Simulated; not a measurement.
# Timings for GeSi2H: PBE, SC-NEVPT2 and more

GeSi2H has 4 atoms, and is taken here with a charge of +1 and with spin multiplicity 3, which need not be its ground state. A run at the SC-NEVPT2(10,10)/cc-pVDZ level (68 basis functions) finished in 61 s, on 1 thread of an Arm Neoverse V2.

Neighbour distances: Ge–Si 2.28 Å, Ge–H 1.74 Å. Single points, run with an electronic-structure code. Settings: cc-pVDZ (68 functions). Each one ran with 1 thread of an Arm Neoverse V2.

| Method | Energy (hartree) | Correlation energy (hartree) | Wall time | Notes |
| --- | --- | --- | --- | --- |
| PBE | −2655.52540 | – | 24 s | unrestricted |
| revPBE | −2655.85921 | – | 24 s | unrestricted |
| r²SCAN | −2656.05360 | – | 81 s | unrestricted; also forces |
| HF | −2653.36905 | – | 14 s | unrestricted |
| B3LYP | −2656.20280 | – | 43 s | unrestricted |
| CAM-B3LYP | −2656.23186 | – | 20 s | unrestricted |
| ωB97M-V | −2655.96816 | – | 75 s | unrestricted; also forces |
| B2PLYP | −2655.45042 | – | 22 s | 24 frozen orbitals; unrestricted |
| MP2 | −2653.56283 | −0.19377 | 34 s | 24 frozen orbitals; unrestricted; also forces |
| RPA@PBE | −2653.75409 | −0.44164 | 27 s | 24 frozen orbitals; unrestricted |
| SC-NEVPT2(10,10) | −2653.59941 | – | 61 s | frozen core; restricted open-shell |

No ratio to PBE is drawn for the higher levels, because of different settings or searches for a lower state. ⟨S²⟩ of the unrestricted determinant reaches 2.41, against 2.00 for a pure spin state.

The SC-NEVPT2(10,10) run was launched with `dft run in.yaml --threads 1 --pin off --events-out ev --progress --plain --max-ram 2393MiB`.

Times are wall-clock times, each measured once on a host shared with other jobs, which makes it rough. The times of the program are those of a development build of December 2026. Unless noted, its times include a search for a lower state from other starts. Results belong to these settings; their convergence is not shown here.
